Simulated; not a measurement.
# C5H6N2: results and run times by method

C5H6N2 (SMILES Nc1ccccn1) has 13 atoms, and is taken here as neutral and with spin multiplicity 1. A geometry optimisation at the B3LYP-D4/def2-TZVP level (253 basis functions) finished in 27 s, on 4 threads of an Intel Xeon Platinum 8488C (Sapphire Rapids).

Neighbour distances at the start: C–N 1.34 to 1.38 Å, C–C 1.39 to 1.42 Å, N–H 1.02 Å, C–H 1.10 to 1.11 Å. Geometry optimisations, run with an electronic-structure code.

| Method | Basis | Energy (hartree) | Dipole (D) | Wall time | Hardware |
| --- | --- | --- | --- | --- | --- |
| LDA | def2-SVP (128 functions) | −300.77118 | 2.20 | 13 s | 4 threads, Intel Xeon Platinum 8259CL (Cascade Lake) |
| r²SCAN-D4 | def2-TZVP (253 functions) | −303.59699 | 1.99 | 28 s | 4 threads, Intel Xeon Platinum 8488C (Sapphire Rapids) |
| HF | 6-31G* (117 functions) | −301.73492 | 2.07 | 17 s | 4 threads, Intel Xeon Platinum 8259CL (Cascade Lake) |
| B3LYP-D4 | def2-TZVP (253 functions) | −303.79033 | 1.97 | 27 s | 4 threads, Intel Xeon Platinum 8488C (Sapphire Rapids) |
| PBE0-D4 | def2-TZVP (253 functions) | −303.41895 | 1.97 | 41 s | 4 threads, Arm Neoverse V2 |

No ratio to LDA/def2-SVP is drawn for r²SCAN-D4/def2-TZVP, B3LYP-D4/def2-TZVP or PBE0-D4/def2-TZVP, since the runs differ in hardware and settings.

The B3LYP-D4/def2-TZVP run was launched with `dft run input.yaml --threads 4 --pin off --max-ram 10240MiB --backend cpu --events-out ev --progress --plain --runs-dir out`.

Each time is the wall time of a single run on a shared host, where other jobs can slow it. The program was a development build of December 2026, and later builds may differ in speed. Unless noted, its times include a search for a lower state from other starts. The results hold for the settings shown, and need not be converged.
